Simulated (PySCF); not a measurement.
# C4H5FO2 at 2 levels of theory: results, times and hardware

C4H5FO2 (SMILES CC(=O)C=C(O)F) has 12 atoms, and is taken here as neutral and with spin multiplicity 1. An NMR calculation at the PBE0/pcSseg-1 level (144 basis functions) needed 11 s in PySCF, on 1 thread of an Intel Xeon Platinum 8488C (Sapphire Rapids). Every run below took under a minute.

Neighbour distances include: C–F 1.30 Å, C–O 1.21 to 1.32 Å, C–C 1.35 to 1.51 Å, O–H 0.96 Å. NMR calculations, run with PySCF 2.14.0 (with in-house routines). Settings: pcSseg-1 (144 functions); density fitting. Each run used 1 thread of an Intel Xeon Platinum 8488C (Sapphire Rapids).

| Method | Mean C shielding (ppm) | Mean H shielding (ppm) | HOMO–LUMO gap (eV) | Wall time |
| --- | --- | --- | --- | --- |
| OLYP | 67.7 | 28.39 | 3.51 | 18 s |
| PBE0 | 65.4 | 28.31 | 6.10 | 11 s |

At the same numerical settings on the same kind of machine, PBE0 took about 0.62 times as long as OLYP. A ratio under one can come from fewer iterations or a quieter host.

Each time is the wall time of a single run on a shared host, where other jobs can slow it. Results belong to these settings; their convergence is not shown here.
